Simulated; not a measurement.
The cost of calculations on CH4Cl2Si

CH4Cl2Si (SMILES [SiH3]C(Cl)Cl) has 8 atoms, and is taken here as neutral and with spin multiplicity 1. A run at the CCSD(T)/def2-TZVPP level (213 basis functions) needed 31 s, on 2 threads of an Intel Xeon 6975P-C (Granite Rapids). Every run below took under a minute.

Neighbour distances: C–Cl 1.78 Å, Si–C 1.90 Å, Si–H 1.48 Å, C–H 1.09 Å. Single points, computed with an electronic-structure code. Each one ran with 2 threads of an Intel Xeon 6975P-C (Granite Rapids).

Method     Basis                       Energy (hartree)  Correlation energy (hartree)  HOMO–LUMO gap (eV)  Dipole (D)  Wall time  Notes
BLYP-D4    def2-TZVPP (213 functions)  −1250.42614       –                             5.39                –           1.8 s
revPBE-D4  def2-TZVPP (213 functions)  −1250.22497       –                             5.42                –           1.8 s
B97M-V     def2-TZVPP (213 functions)  −1250.12973       –                             6.00                –           6.0 s
r²SCAN-D4  def2-TZVPP (213 functions)  −1250.33294       –                             5.90                1.57        3.7 s      also forces
HSE06-D4   def2-TZVPP (213 functions)  −1249.95136       –                             6.94                –           2.8 s
LC-ωPBE    def2-TZVPP (213 functions)  −1250.07797       –                             12.81               –           2.3 s
PBE0-D4    def2-TZVPP (213 functions)  −1249.97634       –                             7.73                –           2.6 s
PBE-QIDH   def2-TZVPP (213 functions)  −1249.71306       –                             –                   –           4.0 s      16 frozen orbitals
MP2        def2-QZVPP (387 functions)  −1248.94109       −0.73940                      –                   –           15 s       16 frozen orbitals
RPA@PBE    def2-TZVPP (213 functions)  −1249.27593       −1.16396                      –                   –           4.4 s      16 frozen orbitals
CCSD(T)    def2-TZVPP (213 functions)  −1248.93309       −0.76786                      –                   –           31 s       16 frozen orbitals

With matching settings and hardware, PBE-QIDH/def2-TZVPP took about 2.3 times as long as BLYP-D4/def2-TZVPP, RPA@PBE/def2-TZVPP about 2.5 times and CCSD(T)/def2-TZVPP about 18 times. No ratio to BLYP-D4/def2-TZVPP is drawn for r²SCAN-D4/def2-TZVPP or MP2/def2-QZVPP, since the runs differ in settings.

The CCSD(T)/def2-TZVPP run was launched with:
    dft run in.yaml --threads 2 --pin off --events-out ev --progress --plain --max-ram 4352MiB

Times are wall-clock times, each measured once on a shared host, where other jobs can slow it. The times of the program are those of a development build of December 2026. Unless noted, its times include a search for a lower state from other starts. Results belong to these settings; their convergence is not shown here.
